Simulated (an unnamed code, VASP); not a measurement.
# How long does HSE06 take for CBrF3?

The system is a crystal of composition CBrF3. A run at the HSE06 level (20 atoms, 2×4×2 k mesh) took 49 min in VASP, on one NVIDIA H100 GPU and 1 MPI rank on an AMD EPYC 7R13 (Zen 3).

Starting cell: 20 atoms, space group P2_1/c, edges of 7.962, 5.853 and 8.146 Å, angles of 90°, 111.7° and 90°, 17.63 Å³ per atom. Relaxations of cell and atoms, computed with the unnamed code. Settings: a 2×2×2 k mesh; no spin polarisation. Each one ran with 6 threads of an AMD EPYC 7R43 (Zen 3).
- LDA (plane waves to 420 eV with PAW (an earlier set)): relaxed volume 15.72 Å³/atom, gap 4.79 eV
- PBE (plane waves to 420 eV with PAW (an earlier set)): relaxed volume 24.34 Å³/atom, gap 5.19 eV
- r²SCAN (plane waves to 500 eV with PAW (an earlier set)): relaxed volume 18.93 Å³/atom, gap 5.55 eV

No ratio to PBE is drawn for r²SCAN, since the runs differ in settings.

Cell: 20 atoms, space group P2_1/c, edges of 7.962, 5.853 and 8.146 Å, angles of 90°, 111.7° and 90°, 17.63 Å³ per atom. Single points with forces and stress, computed with VASP 6.6.1. Settings: no spin polarisation. Each run used one NVIDIA H100 GPU and 1 MPI rank on an AMD EPYC 7R13 (Zen 3).
- LDA (plane waves to 600 eV with PAW (Br, C, F); 2×2×2 mesh): 27 s; gap 4.77 eV, pressure −2.5 GPa, largest force 0.387 eV/Å
- HSE06 (plane waves to 520 eV with PAW (Br, C, F); 2×4×2 mesh; PRECFOCK = Fast; also fields on a grid): 49 min; gap 6.45 eV, pressure −1.0 GPa, largest force 0.613 eV/Å

No ratio is drawn from the two times, since the runs differ in settings. The time of HSE06 includes a first step with PBE, which took 2.8 min.

Each step of the HSE06 run was launched with `mpirun -np 1 vasp_std > vasp.out`.

Each time is the wall time of a single run on a host shared with other jobs, which makes it rough. Other jobs may have used the GPU too. Gaps are read on the k mesh, which can miss the band edges. The results hold for the settings shown, and need not be converged.
